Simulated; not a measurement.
# Timings for MgSc2: PBE and r²SCAN

The system is a crystal of composition MgSc2. A relaxation of cell and atoms at the r²SCAN level (3 atoms, 6×6×6 k mesh) took 3.7 min, on 1 thread of an Arm Neoverse V2. Every run below took under five minutes.

Starting cell: 3 atoms, space group I4/mmm, edges of 4.853 Å, angles of 125°, 125° and 81.5°, 24.61 Å³ per atom. Relaxations of cell and atoms, run with an electronic-structure code. Settings: a 6×6×6 k mesh; no spin polarisation. Each one ran with 1 thread of an Arm Neoverse V2.

| Method | Basis | Relaxed volume (Å³/atom) | Gap (eV) | Wall time |
| --- | --- | --- | --- | --- |
| PBE | PAW, 420 eV | 24.17 | none | 96 s |
| r²SCAN | PAW, 500 eV | 23.83 | none | 3.7 min |

No cost ratio is given, since the runs differ in settings.

The r²SCAN run was launched with `dft run input.yaml --threads 1 --pin off --max-ram 3072MiB --backend cpu --events-out ev --progress --plain --runs-dir out`.

Each time is the wall time of a single run on a shared host, where other jobs can slow it. The program was a development build of December 2026, and later builds may differ in speed. Results belong to these settings; their convergence is not shown here.
